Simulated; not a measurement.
# What PBE and HSE06 cost for Sr4Bi2O

The system is a crystal of composition Sr4Bi2O. A run at the HSE06 level (7 atoms, 4×4×4 k mesh) took 4.3 min, on 4 threads of an Arm Neoverse V1. Every run below took under five minutes.

Cell: 7 atoms, space group I4/mmm, edges of 9.473 Å, angles of 149.3°, 149.3° and 44°, 31.66 Å³ per atom. Single points with forces, stress and bands on a path, run with an electronic-structure code. Settings: no spin polarisation. Hardware for each run: 4 threads of an Arm Neoverse V1.

| Method | Basis | k mesh | Gap (eV) | Pressure (GPa) | Largest force (eV/Å) | Wall time |
| --- | --- | --- | --- | --- | --- | --- |
| PBE | PAW, 420 eV | 8×8×8 | 0.89 | 0.6 | 0.050 | 18 s |
| r²SCAN | PAW, 500 eV | 8×8×8 | 1.27 | 0.0 | 0.001 | 26 s |
| HSE06 | PAW, 420 eV | 4×4×4 | 1.45 | −0.1 | 0.009 | 4.3 min |
| PBE0 | PAW, 420 eV | 4×4×4 | 2.06 | −0.1 | 0.006 | 4.3 min |

No ratio to PBE is drawn for r²SCAN, HSE06 or PBE0, since the runs differ in settings.

Starting cell: 7 atoms, space group I4/mmm, edges of 9.526 Å, angles of 149.3°, 149.3° and 44°, 32.16 Å³ per atom. Relaxation of cell and atoms, computed with an electronic-structure code. Settings: plane waves to 500 eV with PAW; a 6×6×6 k mesh; no spin polarisation. r²SCAN took 41 s on 4 threads of an Arm Neoverse V1. Result: relaxed volume 31.66 Å³/atom, gap 1.27 eV.

The HSE06 run was launched with `dft run input.yaml --threads 4 --pin off --max-ram 5529MiB --backend cpu --events-out ev --progress --plain --runs-dir out`.

Times are wall-clock times, each measured once on a host shared with other jobs, which makes it rough. The times of the program are those of a development build of December 2026. Gaps are read on the k mesh, which can miss the band edges. The results hold for the settings shown, and need not be converged.
